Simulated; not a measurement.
# The cost of calculations on GaNH3OF

GaNH3OF (SMILES [NH2][Ga]([OH])[F]) has 7 atoms, and is taken here as neutral and with spin multiplicity 3, which need not be its ground state. A run at the PBE0/def2-TZVPD level (198 basis functions) needed 9.0 s, on 2 threads of an Intel Xeon Platinum 8488C (Sapphire Rapids). Every run below took under ten seconds.

Neighbour distances include: Ga–F 1.76 Å, Ga–O 1.78 Å, Ga–N 1.80 Å, O–H 0.97 Å. Single point, run with an electronic-structure code. Settings: def2-TZVPD (198 functions); unrestricted. PBE0 took 9.0 s on 2 threads of an Intel Xeon Platinum 8488C (Sapphire Rapids). Result: energy −2156.00597 hartree.

Another geometry was used too. Neighbour distances include: Ga–F 1.76 Å, Ga–O 1.74 Å, Ga–N 1.83 Å, O–H 0.96 Å. Single point, run with an electronic-structure code. Settings: def2-SVP (89 functions); unrestricted; no search from other starts. r²SCAN-D4 took 1.9 s on 2 threads of an Intel Xeon Platinum 8488C (Sapphire Rapids). Result: energy −2155.83328 hartree.

The PBE0/def2-TZVPD run was launched with `dft run input.yaml --threads 2 --pin off --max-ram 4350MiB --events-out events.jsonl --progress --plain --runs-dir runs`.

Each time is the wall time of a single run on a host shared with other jobs, which makes it rough. The program was a development build of December 2026, and later builds may differ in speed. Unless noted, its times include a search for a lower state from other starts. Results belong to these settings; their convergence is not shown here.
